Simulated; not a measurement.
# BNH4Br at 2 levels of theory: results, times and hardware

BNH4Br (SMILES [NH3+]BBr) has 7 atoms, and is taken here with a charge of +1 and with spin multiplicity 1. A geometry optimisation at the B3LYP-D4/def2-SVP level (80 basis functions) finished in 9.9 s, on 1 thread of an Intel Xeon at 2.7 GHz. Every run below took under a minute.

Neighbour distances at the start: B–Br 1.85 Å, B–N 1.56 Å, N–H 1.04 Å, B–H 1.20 Å. Geometry optimisation, computed with an electronic-structure code. Settings: def2-TZVP (134 functions). BHLYP-D4 took 32 s on 1 thread of an Arm Neoverse V1. Result: energy −2655.92900 hartree.

Neighbour distances at the start: B–Br 1.82 Å, B–N 1.55 Å, N–H 1.03 Å, B–H 1.17 Å. Geometry optimisation, computed with an electronic-structure code. Settings: def2-SVP (80 functions). B3LYP-D4 took 9.9 s on 1 thread of an Intel Xeon at 2.7 GHz. Result: energy −2655.61304 hartree.

The B3LYP-D4/def2-SVP run was launched with `dft run input.yaml --threads 1 --pin off --max-ram 2048MiB --backend cpu --events-out ev --progress --plain --runs-dir out`.

Each time is the wall time of a single run on a host shared with other jobs, which makes it rough. The program was a development build of December 2026, and later builds may differ in speed. Unless noted, its times include a search for a lower state from other starts. Results belong to these settings; their convergence is not shown here.
